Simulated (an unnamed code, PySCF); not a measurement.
# The cost of calculations on C4H9Cl3Si

C4H9Cl3Si has 17 atoms, and is taken here as neutral and with spin multiplicity 1. A run at the RPA@PBE/def2-TZVP level (326 basis functions) took 17 s in the unnamed code, on 4 threads of an Arm Neoverse V2, building on an earlier run.

Neighbour distances: Si–Cl 2.08 Å, Si–C 1.90 Å, C–C 1.54 Å, C–H 1.11 Å. Single points, computed with the unnamed code. Settings: def2-TZVP (326 functions); no search from other starts; started from an earlier run. Each run used 4 threads of an Arm Neoverse V2.

| Method | Energy (hartree) | Correlation energy (hartree) | HOMO–LUMO gap (eV) | Dipole (D) | Wall time | Notes |
| --- | --- | --- | --- | --- | --- | --- |
| PBE-D4 | −1827.30727 | – | 6.09 | 2.26 | 7.5 s | also forces |
| r²SCAN-D4 | −1828.01944 | – | 6.73 | – | 13 s |  |
| CAM-B3LYP-D4 | −1828.19315 | – | 10.78 | – | 14 s |  |
| PBE0-D4 | −1827.47464 | – | 8.33 | – | 15 s |  |
| r²SCAN0-D4 | −1827.99550 | – | 8.72 | – | 19 s |  |
| PBE-QIDH | −1827.09496 | – | – | – | 20 s | 24 frozen orbitals |
| MP2 | −1825.78094 | −1.35946 | – | – | 13 s | 24 frozen orbitals |
| RPA@PBE | −1826.58069 | −2.24860 | – | – | 17 s | 24 frozen orbitals |

No ratio to PBE-D4 is drawn for the higher levels, since the runs differ in settings.

Another geometry was used too. Neighbour distances: Si–Cl 2.06 Å, Si–C 1.88 Å, C–C 1.53 Å, C–H 1.10 Å. NMR calculations, computed with PySCF 2.14.0 (with in-house routines). Settings: pcSseg-1 (209 functions); density fitting. Hardware for each run: 1 thread of an Intel Xeon Platinum 8259CL (Cascade Lake).

| Method | Mean C shielding (ppm) | Mean H shielding (ppm) | HOMO–LUMO gap (eV) | Notes |
| --- | --- | --- | --- | --- |
| KT2 | 155.3 | 30.08 | 6.43 |  |
| PBE0 | 158.6 | 30.23 | 8.77 | also field gradients and fields on a grid |

The RPA@PBE/def2-TZVP run was launched with `dft run in.yaml --threads 4 --pin off --events-out ev --progress --plain --max-ram 4787MiB`.

Times are wall-clock times, each measured once on a shared host, where other jobs can slow it. The times of the unnamed code are those of a development build of December 2026. Results belong to these settings; their convergence is not shown here.
